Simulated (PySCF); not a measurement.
# What KT3 and B3LYP cost for C3H11BO2Si

C3H11BO2Si (SMILES CCC[SiH2]B(O)O) has 18 atoms, and is taken here as neutral and with spin multiplicity 1. A run at the B3LYP/def2-SVP level (157 basis functions) finished in 12 s in PySCF, on 1 thread of an Intel Xeon Platinum 8175M (Skylake). Every run below took under a minute.

Neighbour distances include: Si–C 1.91 Å, B–Si 1.97 Å, B–O 1.36 Å, C–C 1.52 to 1.53 Å. Single point, computed with PySCF 2.14.0 (with in-house routines). Settings: def2-SVP (157 functions); density fitting; continuum solvent, acetone. B3LYP took 12 s on 1 thread of an Intel Xeon Platinum 8175M (Skylake). Result: energy −585.55829 hartree, HOMO–LUMO gap 7.70 eV, dipole 4.48 D.

The geometry is the same as above. NMR calculation, computed with PySCF 2.14.0 (with in-house routines). Settings: pcSseg-1 (181 functions); density fitting; continuum solvent, acetone. KT3 took 33 s on 1 thread of an Intel Xeon Platinum 8175M (Skylake). Result: mean C shielding 163.2 ppm, mean H shielding 29.46 ppm, HOMO–LUMO gap 6.03 eV.

Times are wall-clock times, each measured once on a host shared with other jobs, which makes it rough. Results belong to these settings; their convergence is not shown here.
